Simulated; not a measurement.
Timings for CH3BFInO: HF and r²SCAN

CH3BFInO has 8 atoms, and is taken here as neutral and with spin multiplicity 1. A run at the r²SCAN-D4/def2-SVP level (97 basis functions) finished in 1.9 s, on 2 threads of an Arm Neoverse V1. Every run below took under ten seconds.

Neighbour distances include: In–F 2.18 Å, B–O 1.27 Å, B–C 1.41 Å, O–H 0.98 Å. No bond of normal length joins CH3BO and InF, which come within 1.75 Å. Single points, computed with an electronic-structure code. Each run used 2 threads of an Arm Neoverse V1.

Method     Basis                    Energy (hartree)  Wall time  Notes
r²SCAN-D4  def2-SVP (97 functions)  −429.80319        1.9 s      no search from other starts; core potential
HF         STO-3G (50 functions)    −5918.20517       0.46 s

No ratio is drawn from the two times, since the runs differ in settings.

The r²SCAN-D4/def2-SVP run was launched with:
    dft run input.yaml --threads 2 --pin off --max-ram 4350MiB --events-out events.jsonl --progress --plain --runs-dir runs

Times are wall-clock times, each measured once on a shared host, where other jobs can slow it. The times of the program are those of a development build of December 2026. Unless noted, its times include a search for a lower state from other starts. The results hold for the settings shown, and need not be converged.
